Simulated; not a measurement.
# Na3MgCPO7 at 2 levels of theory: results, times and hardware

The system is a periodic cell of composition Na3MgCPO7. A run at the r²SCAN level (26 atoms, 5×4×3 k mesh) took 4.6 min, on 1 thread of an Arm Neoverse V1. Every run below took under five minutes.

Cell: 26 atoms, space group P2_1, edges of 5.303, 6.585 and 9.020 Å, angles of 90°, 90.3° and 90°, 12.12 Å³ per atom. Single points with forces, stress, populations and field gradients, computed with an electronic-structure code. Settings: a 5×4×3 k mesh; no spin polarisation. Hardware for each run: 1 thread of an Arm Neoverse V1.

| Method | Basis | Gap (eV) | Pressure (GPa) | Largest force (eV/Å) | Wall time | Notes |
| --- | --- | --- | --- | --- | --- | --- |
| PBE | PAW, 420 eV | 4.49 | −0.2 | 0.436 | 2.9 min | also fields on a grid |
| r²SCAN | PAW, 500 eV | 5.09 | −4.5 | 0.911 | 4.6 min |  |

No cost ratio is given, since the runs differ in settings.

The r²SCAN run was launched with `dft run input.yaml --threads 1 --pin off --max-ram 2560MiB --backend cpu --events-out ev --progress --plain --runs-dir out`.

Times are wall-clock times, each measured once on a host shared with other jobs, which makes it rough. The program was a development build of December 2026, and later builds may differ in speed. Gaps are read on the k mesh, which can miss the band edges. Results belong to these settings; their convergence is not shown here.
